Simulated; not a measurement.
What r²SCAN and CCSD(T) cost for C6H8Si

C6H8Si (SMILES C1=CC2C=CC1[SiH2]2) has 15 atoms, and is taken here as neutral and with spin multiplicity 1. A run at the CCSD(T)/def2-SVP level (142 basis functions) took 20 s, on 4 threads of an Arm Neoverse V1. Every run below took under a minute.

Neighbour distances: Si–C 1.94 Å, C–C 1.35 to 1.53 Å, Si–H 1.50 Å, C–H 1.09 to 1.10 Å. Single points, computed with an electronic-structure code. Hardware for each run: 4 threads of an Arm Neoverse V1.

Method   Basis                       Energy (hartree)  Correlation energy (hartree)  Wall time  Notes
MP2      def2-TZVPP (340 functions)  −521.91599        −1.09443                      11 s       11 frozen orbitals
CCSD(T)  def2-SVP (142 functions)    −521.46661        −0.99862                      20 s       11 frozen orbitals

No cost ratio is given, since the runs differ in settings.

Another geometry was used too. Neighbour distances: Si–C 1.93 Å, C–C 1.33 to 1.51 Å, Si–H 1.46 Å, C–H 1.08 to 1.09 Å. Single point, run with an electronic-structure code. Settings: def2-SVP (142 functions); no search from other starts. r²SCAN-D4 took 1.9 s on 4 threads of an Arm Neoverse V1. Result: energy −522.45150 hartree.

The CCSD(T)/def2-SVP run was launched with:
    dft run input.yaml --threads 4 --pin off --max-ram 7830MiB --events-out events.jsonl --progress --plain --runs-dir runs

Times are wall-clock times, each measured once on a shared host, where other jobs can slow it. The times of the program are those of a development build of December 2026. Unless noted, its times include a search for a lower state from other starts. The results hold for the settings shown, and need not be converged.
